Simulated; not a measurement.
# How long does CCSD(T) take for ZnI2?

ZnI2 has 3 atoms, and is taken here with a charge of +1 and with spin multiplicity 4, which need not be its ground state. A run at the CCSD(T)/def2-SVP level (83 basis functions) finished in 6.5 s, on 4 threads of an Arm Neoverse V1, building on an earlier run.

Neighbour distances: I–I 3.11 Å, Zn–I 2.84 Å. Single points, run with an electronic-structure code. Settings: unrestricted; no search from other starts. Each one ran with 4 threads of an Arm Neoverse V1.

| Method | Basis | Energy (hartree) | Correlation energy (hartree) | Wall time | Notes |
| --- | --- | --- | --- | --- | --- |
| BLYP-D4 | def2-TZVP (148 functions) | −2374.50306 | – | 2.4 s | core potential; started from an earlier run |
| PBE-D4 | def2-TZVP (148 functions) | −2374.22509 | – | 2.4 s | core potential; started from an earlier run |
| r²SCAN-D4 | def2-TZVP (148 functions) | −2374.72338 | – | 5.5 s | core potential; started from an earlier run |
| HF | STO-3G (72 functions) | −15458.71080 | – | 9.0 s |  |
| HSE06-D4 | def2-TZVP (148 functions) | −2374.27940 | – | 4.2 s | core potential; started from an earlier run |
| PBE0-D4 | def2-TZVP (148 functions) | −2374.28298 | – | 5.5 s | core potential; started from an earlier run |
| ωB97M-V | def2-TZVP (148 functions) | −2374.35578 | – | 55 s | core potential; started from an earlier run |
| MP2 | def2-TZVP (148 functions) | −2372.19681 | −1.33869 | 4.7 s | 17 frozen orbitals; core potential; started from an earlier run |
| RPA@PBE | def2-TZVP (148 functions) | −2372.49290 | −1.71620 | 5.0 s | 17 frozen orbitals; core potential; started from an earlier run |
| CCSD(T) | def2-SVP (83 functions) | −2371.09578 | −0.50415 | 6.5 s | 17 frozen orbitals; core potential; started from an earlier run |

No ratio to PBE-D4/def2-TZVP is drawn for the higher levels, because of different settings or a start from an earlier run.

The CCSD(T)/def2-SVP run was launched with `dft run in.yaml --threads 4 --pin off --events-out ev --progress --plain --max-ram 3916MiB`.

Each time is the wall time of a single run on a shared host, where other jobs can slow it. The program was a development build of December 2026, and later builds may differ in speed. The results hold for the settings shown, and need not be converged.
